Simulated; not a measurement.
# How long does r²SCAN take for Mg5ZnS6?

The system is a crystal of composition Mg5ZnS6. A run at the r²SCAN level (12 atoms, 8×8×2 k mesh) finished in 39 s, on 4 threads of an Intel Xeon Platinum 8488C (Sapphire Rapids).

Cell: 12 atoms, space group P4/mmm, edges of 3.685, 3.685 and 15.628 Å, angles of 90°, 17.68 Å³ per atom. Single points with forces and stress, computed with an electronic-structure code. Settings: no spin polarisation. Each run used 4 threads of an Intel Xeon Platinum 8488C (Sapphire Rapids).
- PBE (plane waves to 420 eV with PAW; 6×6×1 mesh): 1.7 s; gap 1.26 eV, pressure 0.0 GPa, largest force 0.003 eV/Å
- r²SCAN (plane waves to 500 eV with PAW; 8×8×2 mesh; also bands on a path, DOS, populations and fields on a grid): 39 s; gap 1.74 eV, pressure −1.4 GPa, largest force 0.033 eV/Å

No cost ratio is given, since the runs differ in settings.

The r²SCAN run was launched with `dft run input.yaml --threads 4 --pin off --max-ram 8192MiB --backend cpu --events-out ev --progress --plain --runs-dir out`.

Each time is the wall time of a single run on a host shared with other jobs, which makes it rough. The times of the program are those of a development build of December 2026. Gaps are read on the k mesh, which can miss the band edges. Results belong to these settings; their convergence is not shown here.
